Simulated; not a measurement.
# C11H21AuS: results and run times by method

C11H21AuS has 34 atoms, and is taken here with a charge of +1 and with spin multiplicity 2. A run at the PBE0-D4/def2-SVP level (309 basis functions) needed 27 s, on 4 threads of an Arm Neoverse V2, building on an earlier run.

Neighbour distances: Au–S 2.26 Å, C–S 1.82 Å, C–C 1.37 to 1.56 Å, C–H 1.10 to 1.12 Å. Single points, run with an electronic-structure code. Settings: def2-SVP (309 functions); unrestricted; no search from other starts; core potential; started from an earlier run. Each run used 4 threads of an Arm Neoverse V2.

| Method | Energy (hartree) | Wall time |
| --- | --- | --- |
| PBE-D4 | −964.31908 | 15 s |
| PBE0-D4 | −964.36707 | 27 s |

No cost ratio is given, because of a start from an earlier run.

The PBE0-D4 run was launched with `dft run in.yaml --threads 4 --pin off --events-out ev --progress --plain --max-ram 6963MiB`.

Each time is the wall time of a single run on a shared host, where other jobs can slow it. The times of the program are those of a development build of December 2026. The results hold for the settings shown, and need not be converged.
